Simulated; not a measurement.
What LDA and CCSD(T) cost for BSiH3SeS

BSiH3SeS (SMILES [SeH][SiH]1BS1) has 7 atoms, and is taken here as neutral and with spin multiplicity 1. A run at the CCSD(T)/def2-TZVPP level (205 basis functions) took 96 s, on 2 threads of an Arm Neoverse V2.

Neighbour distances include: Si–Se 2.26 Å, Si–S 2.17 Å, B–S 1.77 Å, B–Si 1.93 Å. Single points, computed with an electronic-structure code. Each run used 2 threads of an Arm Neoverse V2.

Method      Basis                       Energy (hartree)  Correlation energy (hartree)  HOMO–LUMO gap (eV)  Dipole (D)  Wall time  Notes
LDA         def2-TZVPP (205 functions)  −3109.72077       –                             2.99                –           1.6 s
BLYP-D4     def2-TZVPP (205 functions)  −3115.99184       –                             3.11                –           3.1 s
B97M-V      def2-TZVPP (205 functions)  −3115.36476       –                             3.59                –           14 s
r²SCAN-D4   def2-TZVPP (205 functions)  −3115.88484       –                             3.51                0.98        6.5 s      also forces
HSE06-D4    def2-TZVPP (205 functions)  −3115.37711       –                             4.27                –           4.7 s
PBE0-D4     def2-TZVPP (205 functions)  −3115.39015       –                             5.04                –           4.2 s
r²SCAN0-D4  def2-TZVPP (205 functions)  −3115.86737       –                             5.30                –           7.5 s
PBE-QIDH    def2-TZVPP (205 functions)  −3114.88837       –                             –                   –           7.0 s      20 frozen orbitals
MP2         def2-QZVPP (376 functions)  −3113.86628       −0.99457                      –                   –           21 s       20 frozen orbitals
RPA@PBE     def2-TZVPP (205 functions)  −3113.84122       −1.09393                      –                   –           5.5 s      20 frozen orbitals
CCSD(T)     def2-TZVPP (205 functions)  −3113.53535       −0.73150                      –                   –           96 s       20 frozen orbitals

At the same numerical settings on the same kind of machine, PBE-QIDH/def2-TZVPP took about 4.5 times as long as LDA/def2-TZVPP, RPA@PBE/def2-TZVPP about 3.6 times and CCSD(T)/def2-TZVPP about 62 times. No ratio to LDA/def2-TZVPP is drawn for r²SCAN-D4/def2-TZVPP or MP2/def2-QZVPP, since the runs differ in settings.

The CCSD(T)/def2-TZVPP run was launched with:
    dft run in.yaml --threads 2 --pin off --events-out ev --progress --plain --max-ram 4352MiB

Times are wall-clock times, each measured once on a host shared with other jobs, which makes it rough. The program was a development build of December 2026, and later builds may differ in speed. Unless noted, its times include a search for a lower state from other starts. The results hold for the settings shown, and need not be converged.
